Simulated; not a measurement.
What HF and r²SCAN cost for C5H7BrO2

C5H7BrO2 (SMILES O=C1OCC1CCBr) has 15 atoms, and is taken here as neutral and with spin multiplicity 1. A run at the r²SCAN-D4/def2-SVP level (165 basis functions) needed 2.6 s, on 4 threads of an Arm Neoverse V1. Every run below took under ten seconds.

Neighbour distances: C–Br 1.95 Å, C–O 1.19 to 1.44 Å, C–C 1.52 to 1.54 Å, C–H 1.09 Å. Single points, computed with an electronic-structure code. Hardware for each run: 4 threads of an Arm Neoverse V1.

Method     Basis                     Energy (hartree)  Wall time  Notes
r²SCAN-D4  def2-SVP (165 functions)  −2918.57696       2.6 s      no search from other starts
HF         STO-3G (60 functions)     −2883.45256       0.32 s

No ratio is drawn from the two times, since the runs differ in settings.

The r²SCAN-D4/def2-SVP run was launched with:
    dft run input.yaml --threads 4 --pin off --max-ram 7830MiB --events-out events.jsonl --progress --plain --runs-dir runs

Times are wall-clock times, each measured once on a shared host, where other jobs can slow it. The times of the program are those of a development build of December 2026. Unless noted, its times include a search for a lower state from other starts. Results belong to these settings; their convergence is not shown here.
